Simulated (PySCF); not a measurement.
# Timings for BiI3: PBE, PBE0 and more

BiI3 has 4 atoms, and is taken here with a charge of +2 and with spin multiplicity 1. A run at the PBE0 level (104 basis functions) finished in 6.6 s in PySCF, on 2 threads of an Arm Neoverse V1, building on an earlier run. Every run below took under five minutes.

Neighbour distances: Bi–I 2.89 Å. Single points with forces, computed with PySCF 2.14.0. Settings: Bi def2-SVP with ECP60, I def2-SVP with ECP28 (104 functions); density fitting; started from an earlier run. Hardware for each run: 2 threads of an Arm Neoverse V1.

| Method | Energy (hartree) | HOMO–LUMO gap (eV) | Wall time |
| --- | --- | --- | --- |
| PBE | −1107.04166 | – | 61 s |
| revPBE | −1107.25026 | – | 87 s |
| PBE0 | −1107.05038 | 0.88 | 6.6 s |
| ωB97X | −1107.13650 | 3.88 | 9.8 s |

No ratio to PBE is drawn for PBE0 or ωB97X, because of a start from an earlier run.

The PBE0 run was launched with `OMP_NUM_THREADS=2 python run.py`.

Times are wall-clock times, each measured once on a shared host, where other jobs can slow it. Results belong to these settings; their convergence is not shown here.
